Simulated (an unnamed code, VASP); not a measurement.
# C2: results and run times by method

The system is a sheet of composition C2. A run at the HSE06 level (2 atoms, 12×12×1 k mesh) finished in 7.1 min in VASP, with 1 MPI rank on an Intel Xeon.

Cell: 2 atoms, edges of 2.458, 2.458 and 16.000 Å, angles of 90°, 90° and 120°. Single points with forces and stress, run with VASP 6.6.1. Settings: no spin polarisation.
- PBEsol (plane waves to 520 eV with PAW (C); 18×18×1 mesh): 67 s with 1 MPI rank on an Intel Xeon Platinum 8481C (Sapphire Rapids); no gap
- r²SCAN (plane waves to 580 eV with PAW (C); 18×18×1 mesh): 3.0 min with 1 MPI rank on an AMD EPYC (Zen 3); no gap
- HSE06 (plane waves to 520 eV with PAW (C); 12×12×1 mesh): 7.1 min with 1 MPI rank on an Intel Xeon; no gap
- PBE0 (plane waves to 520 eV with PAW (C); 12×12×1 mesh): 12 min with 1 MPI rank on an Intel Xeon

No ratio to PBEsol is drawn for r²SCAN, HSE06 or PBE0, since the runs differ in hardware and settings. The times of r²SCAN, HSE06 and PBE0 include a first step with PBE, which took 47 s, 16 s and 17 s.

Another structure of this composition, at the start: 2 atoms, edges of 2.460, 2.460 and 15.000 Å, angles of 90°, 90° and 120°. Relaxations of the atoms and part of the cell, computed with the unnamed code. Settings: a 36×36×1 k mesh; no spin polarisation.
- LDA (plane waves to 420 eV with PAW): no gap
- r²SCAN (plane waves to 500 eV with PAW): no gap

Each step of the HSE06 run was launched with `mpirun -np 1 vasp_std > vasp.out`.

Times are wall-clock times, each measured once on a host shared with other jobs, which makes it rough. The unnamed code was a development build of December 2026. Results belong to these settings; their convergence is not shown here.
